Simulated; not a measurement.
# InSiNH2F2 at 2 levels of theory: results, times and hardware

InSiNH2F2 has 7 atoms, and is taken here as neutral and with spin multiplicity 1. A run at the r²SCAN-D4/def2-SVP level (96 basis functions) finished in 4.2 s, on 1 thread of an Arm Neoverse V2. Every run below took under ten seconds.

Neighbour distances include: In–Si 2.94 Å, In–N 2.30 Å, Si–F 1.65 Å, Si–N 1.67 Å. Single points, run with an electronic-structure code. Each run used 1 thread of an Arm Neoverse V2.
- r²SCAN-D4 (def2-SVP, 96 functions; no search from other starts; core potential): 4.2 s; energy −735.07501 hartree, HOMO–LUMO gap 4.27 eV
- HF (STO-3G, 53 functions): 0.80 s; energy −6219.47918 hartree

No ratio is drawn from the two times, since the runs differ in settings.

The r²SCAN-D4/def2-SVP run was launched with `dft run input.yaml --threads 1 --pin off --max-ram 2610MiB --events-out events.jsonl --progress --plain --runs-dir runs`.

Each time is the wall time of a single run on a shared host, where other jobs can slow it. The program was a development build of December 2026, and later builds may differ in speed. Unless noted, its times include a search for a lower state from other starts. The results hold for the settings shown, and need not be converged.
